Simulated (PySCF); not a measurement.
The cost of calculations on C5H7F

C5H7F (SMILES CC1C=C1CF) has 13 atoms, and is taken here as neutral and with spin multiplicity 1. An NMR calculation at the PBE0/pcSseg-1 level (137 basis functions) needed 8.0 s in PySCF, on 1 thread of an Arm Neoverse V2.

Neighbour distances: C–F 1.37 Å, C–C 1.30 to 1.51 Å, C–H 1.09 to 1.11 Å. NMR calculation, computed with PySCF 2.14.0 (with in-house routines). Settings: pcSseg-1 (137 functions); density fitting. PBE0 took 8.0 s on 1 thread of an Arm Neoverse V2. Result: mean C shielding 108.7 ppm, mean H shielding 27.92 ppm, HOMO–LUMO gap 7.12 eV.

The geometry is the same as above. Single point, computed with PySCF 2.14.0 (with in-house routines). Settings: ma-def2-SVP (143 functions); density fitting. ωB97X-D3(BJ) took 4.1 s on 1 thread of an Arm Neoverse V2. Result: energy −294.39345 hartree, HOMO–LUMO gap 11.31 eV, dipole 2.01 D.

Times are wall-clock times, each measured once on a host shared with other jobs, which makes it rough. The results hold for the settings shown, and need not be converged.
